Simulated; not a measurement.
# CH3SiSn: results and run times by method

CH3SiSn (SMILES [CH3][Sn]#[Si+]) has 6 atoms, and is taken here with a charge of +1 and with spin multiplicity 1. A run at the r²SCAN-D4/def2-SVP level (73 basis functions) needed 7.5 s, on 2 threads of an Arm Neoverse V2. Every run below took under ten seconds.

Neighbour distances: Sn–Si 2.65 Å, Sn–C 2.32 Å, C–H 1.10 Å. Single points, computed with an electronic-structure code. Each run used 2 threads of an Arm Neoverse V2.
- r²SCAN-D4 (def2-SVP, 73 functions; no search from other starts; core potential): 7.5 s; energy −543.21826 hartree
- HF (STO-3G, 44 functions): 1.2 s; energy −6287.74410 hartree

No cost ratio is given, since the runs differ in settings.

The r²SCAN-D4/def2-SVP run was launched with `dft run input.yaml --threads 2 --pin off --max-ram 4350MiB --events-out events.jsonl --progress --plain --runs-dir runs`.

Each time is the wall time of a single run on a host shared with other jobs, which makes it rough. The program was a development build of December 2026, and later builds may differ in speed. Unless noted, its times include a search for a lower state from other starts. Results belong to these settings; their convergence is not shown here.
